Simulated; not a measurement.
# What r²SCAN and CCSD(T) cost for C5H8O2S

C5H8O2S (SMILES CC(=O)C(S)C(C)=O) has 16 atoms, and is taken here as neutral and with spin multiplicity 1. A run at the CCSD(T)/def2-SVP level (156 basis functions) finished in 2.2 min, on 2 threads of an Intel Xeon at 2.5 GHz (Skylake/Cascade Lake).

Neighbour distances include: C–S 1.82 Å, C–O 1.21 Å, C–C 1.50 to 1.55 Å, S–H 1.36 Å. Single points, computed with an electronic-structure code. Each one ran with 2 threads of an Intel Xeon at 2.5 GHz (Skylake/Cascade Lake).

| Method | Basis | Energy (hartree) | Correlation energy (hartree) | Wall time | Notes |
| --- | --- | --- | --- | --- | --- |
| MP2 | def2-TZVPP (371 functions) | −742.86024 | −1.46509 | 53 s | 12 frozen orbitals |
| CCSD(T) | def2-SVP (156 functions) | −742.14463 | −1.28422 | 2.2 min | 12 frozen orbitals |

No ratio is drawn from the two times, since the runs differ in settings.

Another geometry was used too. Neighbour distances include: C–S 1.84 Å, C–O 1.20 Å, C–C 1.49 to 1.53 Å, S–H 1.33 Å. Single point, run with an electronic-structure code. Settings: def2-SVP (156 functions); no search from other starts. r²SCAN-D4 took 6.9 s on 2 threads of an Intel Xeon at 2.5 GHz (Skylake/Cascade Lake). Result: energy −743.38041 hartree, HOMO–LUMO gap 3.69 eV.

The CCSD(T)/def2-SVP run was launched with `dft run input.yaml --threads 2 --pin off --max-ram 5220MiB --events-out events.jsonl --progress --plain --runs-dir runs`.

Times are wall-clock times, each measured once on a host shared with other jobs, which makes it rough. The program was a development build of December 2026, and later builds may differ in speed. Unless noted, its times include a search for a lower state from other starts. The results hold for the settings shown, and need not be converged.
